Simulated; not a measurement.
# Timings for C2H3BeP: HF and r²SCAN

C2H3BeP has 7 atoms, and is taken here as neutral and with spin multiplicity 1. A run at the r²SCAN-D4/def2-SVP level (70 basis functions) took 4.5 s, on 2 threads of an Intel Xeon at 2.5 GHz (Skylake/Cascade Lake).

Neighbour distances include: C–P 1.68 to 2.10 Å, Be–P 2.13 Å, C–C 1.40 Å, Be–C 1.68 Å. Single points, run with an electronic-structure code. Each run used 2 threads of an Intel Xeon at 2.5 GHz (Skylake/Cascade Lake).

| Method | Basis | Energy (hartree) | Wall time | Notes |
| --- | --- | --- | --- | --- |
| r²SCAN-D4 | def2-SVP (70 functions) | −433.75685 | 4.5 s | no search from other starts |
| HF | STO-3G (27 functions) | −427.82152 | 1.0 s |  |

No ratio is drawn from the two times, since the runs differ in settings. A busy host probably lengthened the run of r²SCAN-D4/def2-SVP.

The r²SCAN-D4/def2-SVP run was launched with `dft run input.yaml --threads 2 --pin off --max-ram 4350MiB --events-out events.jsonl --progress --plain --runs-dir runs`.

Times are wall-clock times, each measured once on a shared host, where other jobs can slow it. The program was a development build of December 2026, and later builds may differ in speed. Unless noted, its times include a search for a lower state from other starts. The results hold for the settings shown, and need not be converged.
